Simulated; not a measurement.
# Timings for BaPb3: PBE and r²SCAN

The system is a crystal of composition BaPb3. A relaxation of cell and atoms at the r²SCAN level (8 atoms, 6×6×6 k mesh) finished in 2.7 min, on 1 thread of an Arm Neoverse V1. Every run below took under five minutes.

Starting cell: 8 atoms, space group Pm-3n, edges of 6.558 Å, angles of 90°, 35.26 Å³ per atom. Relaxations of cell and atoms, run with an electronic-structure code. Settings: a 6×6×6 k mesh; no spin polarisation. Each run used 1 thread of an Arm Neoverse V1.
- PBE (plane waves to 420 eV with PAW; also fields on a grid): 1.8 min; relaxed volume 35.56 Å³/atom, no gap
- r²SCAN (plane waves to 500 eV with PAW): 2.7 min; relaxed volume 34.85 Å³/atom, no gap

No ratio is drawn from the two times, since the runs differ in settings.

The r²SCAN run was launched with `dft run input.yaml --threads 1 --pin off --max-ram 3072MiB --backend cpu --events-out ev --progress --plain --runs-dir out`.

Each time is the wall time of a single run on a host shared with other jobs, which makes it rough. The times of the program are those of a development build of December 2026. Results belong to these settings; their convergence is not shown here.
